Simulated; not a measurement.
# The cost of calculations on Nb3Te6

Nb3Te6 has 9 atoms, and is taken here with a charge of +1 and with spin multiplicity 3, which need not be its ground state. A run at the MP2/def2-SVP level (249 basis functions) took 4.5 min, on 4 threads of an Intel Xeon at 2.5 GHz, building on an earlier run. Every run below took under five minutes.

Neighbour distances: Nb–Te 2.50 to 2.94 Å, Nb–Nb 2.56 to 2.99 Å. Single points, computed with an electronic-structure code. Settings: def2-SVP (249 functions); unrestricted; no search from other starts; core potential; started from an earlier run. Each run used 4 threads of an Intel Xeon at 2.5 GHz.

| Method | Energy (hartree) | Correlation energy (hartree) | Wall time | Notes |
| --- | --- | --- | --- | --- |
| LDA | −1776.60335 | – | 20 s |  |
| PBE-D4 | −1779.26247 | – | 34 s |  |
| r²SCAN-D4 | −1779.90850 | – | 2.0 min |  |
| B3LYP-D4 | −1779.75079 | – | 93 s |  |
| PBE0-D4 | −1779.21285 | – | 2.0 min |  |
| MP2 | −1772.69875 | −1.58280 | 4.5 min | 24 frozen orbitals |

No ratio to PBE-D4 is drawn for the higher levels, because of a start from an earlier run. ⟨S²⟩ of the unrestricted determinant reaches 5.48, against 2.00 for a pure spin state.

The MP2 run was launched with `dft run in.yaml --threads 4 --pin off --events-out ev --progress --plain --max-ram 6963MiB`.

Times are wall-clock times, each measured once on a shared host, where other jobs can slow it. The program was a development build of December 2026, and later builds may differ in speed. The results hold for the settings shown, and need not be converged.
